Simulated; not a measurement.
# What PBE and CCSD(T) cost for CH2O3S

CH2O3S (SMILES C=O.O=S=O) has 7 atoms, and is taken here as neutral and with spin multiplicity 1. A run at the CCSD(T)/def2-TZVPPD level (242 basis functions) took 2.8 min, on 4 threads of an Arm Neoverse V1. Every run below took under five minutes.

Neighbour distances: S–O 1.43 to 1.44 Å, C–O 1.20 Å, C–H 1.10 to 1.11 Å. No bond of normal length joins CH2O and SO2, which come within 2.36 Å. Single points, computed with an electronic-structure code. Each one ran with 4 threads of an Arm Neoverse V1.

| Method | Basis | Energy (hartree) | Correlation energy (hartree) | Wall time | Notes |
| --- | --- | --- | --- | --- | --- |
| PBE-D4 | def2-TZVPPD (242 functions) | −662.83862 | – | 2.6 s |  |
| revPBE-D4 | def2-TZVPPD (242 functions) | −663.14479 | – | 2.1 s |  |
| B97M-V | def2-TZVPPD (242 functions) | −663.09814 | – | 9.0 s |  |
| r²SCAN-D4 | def2-TZVPPD (242 functions) | −663.11658 | – | 3.5 s |  |
| HF | STO-3G (31 functions) | −652.96224 | – | 0.10 s |  |
| B3LYP-D4 | def2-TZVPPD (242 functions) | −663.29585 | – | 3.2 s |  |
| HSE06-D4 | def2-TZVPPD (242 functions) | −662.82749 | – | 3.0 s |  |
| ωB97M-V | def2-TZVPPD (242 functions) | −663.17715 | – | 8.0 s |  |
| B2PLYP | def2-TZVPPD (242 functions) | −662.97797 | – | 6.0 s | 9 frozen orbitals |
| MP2 | def2-QZVPPD (406 functions) | −662.38752 | −1.13613 | 17 s | 9 frozen orbitals |
| CCSD(T) | def2-TZVPPD (242 functions) | −662.33944 | −1.11200 | 2.8 min | 9 frozen orbitals |

At the same numerical settings on the same kind of machine, ωB97M-V/def2-TZVPPD took about 3.1 times as long as PBE-D4/def2-TZVPPD, B2PLYP/def2-TZVPPD about 2.3 times and CCSD(T)/def2-TZVPPD about 65 times. No ratio to PBE-D4/def2-TZVPPD is drawn for MP2/def2-QZVPPD, since the runs differ in settings.

The CCSD(T)/def2-TZVPPD run was launched with `dft run in.yaml --threads 4 --pin off --events-out ev --progress --plain --max-ram 9574MiB`.

Each time is the wall time of a single run on a shared host, where other jobs can slow it. The times of the program are those of a development build of December 2026. Unless noted, its times include a search for a lower state from other starts. Results belong to these settings; their convergence is not shown here.
